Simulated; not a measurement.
# The cost of calculations on InH3O3

InH3O3 has 7 atoms, and is taken here with a charge of −1 and with spin multiplicity 2. A run at the PBE0-D4/def2-TZVPD level (203 basis functions) took 8.5 s, on 2 threads of an Arm Neoverse V2, building on an earlier run. Every run below took under a minute.

Neighbour distances: In–O 2.00 Å, O–H 0.97 Å. Single points, run with an electronic-structure code. Settings: no search from other starts; core potential. Hardware for each run: 2 threads of an Arm Neoverse V2.

| Method | Basis | Energy (hartree) | Wall time | Notes |
| --- | --- | --- | --- | --- |
| PBE-D4 | def2-TZVPD (203 functions) | −417.56922 | 5.5 s | unrestricted; started from an earlier run |
| r²SCAN-D4 | def2-TZVPD (203 functions) | −417.75275 | 12 s | unrestricted; started from an earlier run |
| B3LYP-D4 | def2-TZVP (161 functions) | −417.84894 | 5.5 s | restricted open-shell; also forces |
| PBE0-D4 | def2-TZVPD (203 functions) | −417.54903 | 8.5 s | unrestricted; started from an earlier run |

No ratio to PBE-D4/def2-TZVPD is drawn for r²SCAN-D4/def2-TZVPD, B3LYP-D4/def2-TZVP or PBE0-D4/def2-TZVPD, because of different settings or a start from an earlier run. The highest filled level lies above zero in at least one run, where the extra charge is then held only by the finite basis.

The PBE0-D4/def2-TZVPD run was launched with `dft run in.yaml --threads 2 --pin off --events-out ev --progress --plain --max-ram 4352MiB`.

Times are wall-clock times, each measured once on a shared host, where other jobs can slow it. The program was a development build of December 2026, and later builds may differ in speed. Results belong to these settings; their convergence is not shown here.
